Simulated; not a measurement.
# What PBE and CCSD(T) cost for SnSiH4O

SnSiH4O has 7 atoms, and is taken here as neutral and with spin multiplicity 1. A run at the CCSD(T)/def2-TZVPP level (179 basis functions) finished in 83 s, on 2 threads of an Intel Xeon Platinum 8175M (Skylake). Every run below took under five minutes.

Neighbour distances: Sn–O 1.98 Å, Si–O 1.63 Å, Sn–H 1.70 Å, Si–H 1.56 Å. Single points, run with an electronic-structure code. Settings: def2-TZVPP (179 functions); core potential. Each run used 2 threads of an Intel Xeon Platinum 8175M (Skylake).
- PBE-D4: 3.5 s; energy −581.20802 hartree
- r²SCAN-D4: 6.5 s; energy −581.45618 hartree
- B3LYP-D4: 5.5 s; energy −581.55331 hartree
- PBE0-D4: 4.8 s; energy −581.24378 hartree, HOMO–LUMO gap 4.31 eV
- ωB97M-V: 14 s; energy −581.34791 hartree
- CCSD(T) (10 frozen orbitals): 83 s; energy −580.22843 hartree, correlation energy −0.72243 hartree

On like hardware and at like settings, r²SCAN-D4 took about 1.9 times as long as PBE-D4, ωB97M-V about 4.0 times and CCSD(T) about 24 times.

The CCSD(T) run was launched with `dft run in.yaml --threads 2 --pin off --events-out ev --progress --plain --max-ram 4352MiB`.

Times are wall-clock times, each measured once on a shared host, where other jobs can slow it. The program was a development build of December 2026, and later builds may differ in speed. Unless noted, its times include a search for a lower state from other starts. The results hold for the settings shown, and need not be converged.
